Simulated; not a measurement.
Timings for C9H18O: BLYP, CCSD(T) and more

C9H18O (SMILES CC(=O)C(C)(C)C(C)(C)C) has 28 atoms, and is taken here as neutral and with spin multiplicity 1. A run at the CCSD(T)/def2-TZVPP level (562 basis functions) finished in 2.8 min, on one NVIDIA H100 GPU and 4 threads of an AMD EPYC 7R13 (Zen 3). Every run below took under five minutes.

Neighbour distances: C–O 1.21 Å, C–C 1.51 to 1.58 Å, C–H 1.09 Å. Single points, computed with an electronic-structure code. Hardware for each run: one NVIDIA H100 GPU and 4 threads of an AMD EPYC 7R13 (Zen 3).

Method      Basis                        Energy (hartree)  Correlation energy (hartree)  HOMO–LUMO gap (eV)  Dipole (D)  Wall time  Notes
BLYP-D4     def2-TZVPP (562 functions)   −429.01446        –                             3.93                –           8.0 s
revPBE-D4   def2-TZVPP (562 functions)   −429.12849        –                             3.91                –           7.5 s
B97M-V      def2-TZVPP (562 functions)   −429.18884        –                             4.69                –           11 s
r²SCAN-D4   def2-TZVPP (562 functions)   −428.93951        –                             4.40                2.58        11 s       also forces
HSE06-D4    def2-TZVPP (562 functions)   −428.66405        –                             5.79                –           5.0 s
PBE0-D4     def2-TZVPP (562 functions)   −428.69205        –                             6.58                –           8.5 s
r²SCAN0-D4  def2-TZVPP (562 functions)   −428.90165        –                             6.91                –           6.0 s
PBE-QIDH    def2-TZVPP (562 functions)   −428.61910        –                             –                   –           7.5 s      10 frozen orbitals
MP2         def2-QZVPP (1110 functions)  −428.25597        −1.92676                      –                   –           24 s       10 frozen orbitals
RPA@PBE     def2-TZVPP (562 functions)   −429.18759        −2.97887                      –                   –           6.5 s      10 frozen orbitals
CCSD(T)     def2-TZVPP (562 functions)   −428.28564        −1.97589                      –                   –           2.8 min    10 frozen orbitals

No ratio to BLYP-D4/def2-TZVPP is drawn for the higher levels, because of different settings or a GPU on a shared host.

The CCSD(T)/def2-TZVPP run was launched with:
    dft run in.yaml --threads 4 --pin off --events-out ev --progress --plain --max-ram 41984MiB --backend cuda --devices 0, --max-vram 37GiB

Times are wall-clock times, each measured once on a shared host, where other jobs can slow it. Other jobs may have used the GPU too. The times of the program are those of a development build of December 2026. Unless noted, its times include a search for a lower state from other starts. The results hold for the settings shown, and need not be converged.
